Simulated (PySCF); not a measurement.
# The cost of calculations on C4H7BrSi2

C4H7BrSi2 (SMILES [SiH3][SiH]1C=CC(Br)=C1) has 14 atoms, and is taken here as neutral and with spin multiplicity 1. A run at the PBE0/def2-SVP level (159 basis functions) needed 9.8 s in PySCF, on 1 thread of an Arm Neoverse V2.

Neighbour distances include: C–Br 1.91 Å, Si–Si 2.32 Å, Si–C 1.89 Å, C–C 1.33 to 1.45 Å. Single point, computed with PySCF 2.14.0 (with in-house routines). Settings: def2-SVP (159 functions); density fitting; continuum solvent, chloroform. PBE0 took 9.8 s on 1 thread of an Arm Neoverse V2. Result: energy −3308.40017 hartree, HOMO–LUMO gap 5.18 eV, dipole 2.08 D.

The geometry is the same as above. NMR calculation with field gradients, run with PySCF 2.14.0 (with in-house routines). Settings: pcSseg-1 (192 functions); density fitting; continuum solvent, chloroform. KT3 took 21 s on 1 thread of an Arm Neoverse V2. Result: mean C shielding 49.9 ppm, mean H shielding 26.79 ppm, HOMO–LUMO gap 3.29 eV.

Each time is the wall time of a single run on a host shared with other jobs, which makes it rough. The results hold for the settings shown, and need not be converged.
